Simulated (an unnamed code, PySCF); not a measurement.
# What revPBE and PBE0 cost for C7H9B

C7H9B (SMILES BC1=CC2(C=C1)CC2) has 17 atoms, and is taken here as neutral and with spin multiplicity 1. An NMR calculation at the PBE0/pcSseg-1 level (181 basis functions) finished in 43 s in PySCF, on 1 thread of an Arm Neoverse N1.

Neighbour distances: C–C 1.34 to 1.52 Å, B–C 1.53 Å, C–H 1.07 to 1.08 Å, B–H 1.17 Å. NMR calculations, computed with PySCF 2.14.0 (with in-house routines). Settings: pcSseg-1 (181 functions); density fitting. Each run used 1 thread of an Arm Neoverse N1.
- revPBE: 55 s; mean C shielding 81.9 ppm, mean H shielding 27.07 ppm, HOMO–LUMO gap 2.85 eV
- PBE0 (also field gradients and a triplet excitation): 43 s; mean C shielding 85.0 ppm, mean H shielding 27.04 ppm, HOMO–LUMO gap 4.67 eV

No ratio is drawn from the two times, since the runs differ in settings.

Neighbour distances: C–C 1.34 to 1.52 Å, B–C 1.53 Å, C–H 1.07 to 1.08 Å, B–H 1.17 Å. Single point, computed with the unnamed code. Settings: def2-SVP (157 functions); no search from other starts. r²SCAN-D4 result: energy −296.53112 hartree.

The r²SCAN-D4/def2-SVP run was launched with `dft run input.yaml --threads 4 --pin off --max-ram 7830MiB --events-out events.jsonl --progress --plain --runs-dir runs`.

Times are wall-clock times, each measured once on a shared host, where other jobs can slow it. The unnamed code was a development build of December 2026. The results hold for the settings shown, and need not be converged.
